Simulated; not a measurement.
# Timings for C5H7N2O: HF and r²SCAN

C5H7N2O (SMILES OC[n+]1ccncc1) has 15 atoms, and is taken here with a charge of +1 and with spin multiplicity 1. A run at the r²SCAN-D4/def2-SVP level (147 basis functions) finished in 1.6 s, on 4 threads of an Arm Neoverse V2. Every run below took under ten seconds.

Neighbour distances include: C–O 1.38 Å, C–N 1.32 to 1.47 Å, C–C 1.39 Å, O–H 0.96 Å. Single points, run with an electronic-structure code. Each one ran with 4 threads of an Arm Neoverse V2.

| Method | Basis | Energy (hartree) | Wall time | Notes |
| --- | --- | --- | --- | --- |
| r²SCAN-D4 | def2-SVP (147 functions) | −378.70449 | 1.6 s | no search from other starts |
| HF | STO-3G (47 functions) | −372.20836 | 0.16 s |  |

No cost ratio is given, since the runs differ in settings.

The r²SCAN-D4/def2-SVP run was launched with `dft run input.yaml --threads 4 --pin off --max-ram 7830MiB --events-out events.jsonl --progress --plain --runs-dir runs`.

Times are wall-clock times, each measured once on a shared host, where other jobs can slow it. The program was a development build of December 2026, and later builds may differ in speed. Unless noted, its times include a search for a lower state from other starts. Results belong to these settings; their convergence is not shown here.
